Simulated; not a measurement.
What r²SCAN and CCSD(T) cost for CH5FN2

CH5FN2 (SMILES NNCF) has 9 atoms, and is taken here as neutral and with spin multiplicity 1. A run at the CCSD(T)/def2-TZVP level (154 basis functions) took 32 s, on 2 threads of an Arm Neoverse V1. Every run below took under a minute.

Neighbour distances include: C–F 1.41 Å, N–N 1.41 Å, C–N 1.40 Å, N–H 1.02 Å. Single points, computed with an electronic-structure code. Hardware for each run: 2 threads of an Arm Neoverse V1.

Method   Basis                       Energy (hartree)  Correlation energy (hartree)  HOMO–LUMO gap (eV)  Dipole (D)  Wall time  Notes
PBE0     def2-TZVPD (196 functions)  −250.26227        –                             8.05                1.11        3.9 s      also forces
CCSD(T)  def2-TZVP (154 functions)   −250.06572        −0.89008                      –                   –           32 s       4 frozen orbitals

No cost ratio is given, since the runs differ in settings.

Another geometry was used too. Neighbour distances include: C–F 1.39 Å, N–N 1.46 Å, C–N 1.41 Å, N–H 1.02 Å. Single point, computed with an electronic-structure code. Settings: def2-SVP (81 functions); no search from other starts. r²SCAN-D4 took 1.2 s on 2 threads of an Arm Neoverse V1. Result: energy −250.08648 hartree.

The CCSD(T)/def2-TZVP run was launched with:
    dft run input.yaml --threads 2 --pin off --max-ram 4350MiB --events-out events.jsonl --progress --plain --runs-dir runs

Each time is the wall time of a single run on a host shared with other jobs, which makes it rough. The program was a development build of December 2026, and later builds may differ in speed. Unless noted, its times include a search for a lower state from other starts. The results hold for the settings shown, and need not be converged.
